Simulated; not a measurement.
CH3NOSi at 9 levels of theory: results, times and hardware

CH3NOSi has 7 atoms, and is taken here with a charge of +1 and with spin multiplicity 2. A run at the CCSD(T)/def2-TZVPP level (177 basis functions) took 2.4 min, on 2 threads of an Arm Neoverse V1. Every run below took under five minutes.

Neighbour distances include: Si–O 1.63 Å, Si–N 1.76 Å, Si–C 1.76 Å, C–N 1.29 Å. Single points, run with an electronic-structure code. Settings: unrestricted. Each one ran with 2 threads of an Arm Neoverse V1.

Method     Basis                       Energy (hartree)  Correlation energy (hartree)  Wall time  Notes
PBE-D4     def2-TZVPP (177 functions)  −458.79140        –                             3.0 s
r²SCAN-D4  def2-TZVPP (177 functions)  −459.01393        –                             8.0 s
B3LYP-D4   def2-TZVPP (177 functions)  −459.15103        –                             4.1 s
PBE0-D4    def2-TZVPP (177 functions)  −458.81448        –                             4.5 s
ωB97M-V    def2-TZVPP (177 functions)  −459.05241        –                             13 s
B2PLYP     def2-TZVPP (177 functions)  −458.88547        –                             7.0 s      8 frozen orbitals
MP2        def2-QZVPP (331 functions)  −458.36684        −0.70532                      33 s       8 frozen orbitals
RPA@HF     def2-TZVPP (177 functions)  −458.41377        −0.76956                      6.5 s      8 frozen orbitals
CCSD(T)    def2-TZVPP (177 functions)  −458.36231        −0.71790                      2.4 min    8 frozen orbitals

No ratio to PBE-D4/def2-TZVPP is drawn for the higher levels, because of different settings or searches for a lower state.

The CCSD(T)/def2-TZVPP run was launched with:
    dft run in.yaml --threads 2 --pin off --events-out ev --progress --plain --max-ram 4352MiB

Each time is the wall time of a single run on a shared host, where other jobs can slow it. The times of the program are those of a development build of December 2026. Unless noted, its times include a search for a lower state from other starts. The results hold for the settings shown, and need not be converged.
